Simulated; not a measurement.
# The cost of calculations on La3BiSe3

The system is a crystal of composition La3BiSe3. A run at the r²SCAN level (7 atoms, 6×6×6 k mesh) needed 56 s, on 1 thread of an Intel Xeon 6975P-C (Granite Rapids). Every run below took under five minutes.

Starting cell: 7 atoms, space group R3m, edges of 13.984 Å, angles of 18.9°, 35.72 Å³ per atom. Relaxation of cell and atoms, computed with an electronic-structure code. Settings: plane waves to 420 eV with PAW; a 6×6×6 k mesh; no spin polarisation. PBE took 3.3 min on 1 thread of an Intel Xeon 6975P-C (Granite Rapids). Result: relaxed volume 36.30 Å³/atom, gap 0.62 eV.

Another cell: 7 atoms, space group R3m, edges of 14.357 Å, angles of 18.3°, 36.30 Å³ per atom. Single point with forces and stress, computed with an electronic-structure code. Settings: plane waves to 500 eV with PAW; a 6×6×6 k mesh; no spin polarisation. r²SCAN took 56 s on 1 thread of an Intel Xeon 6975P-C (Granite Rapids). Result: gap 0.84 eV, pressure −0.1 GPa, largest force 0.124 eV/Å.

The r²SCAN run was launched with `dft run input.yaml --threads 1 --pin off --max-ram 2560MiB --backend cpu --events-out ev --progress --plain --runs-dir out`.

Times are wall-clock times, each measured once on a host shared with other jobs, which makes it rough. The program was a development build of December 2026, and later builds may differ in speed. Gaps are read on the k mesh, which can miss the band edges. The results hold for the settings shown, and need not be converged.
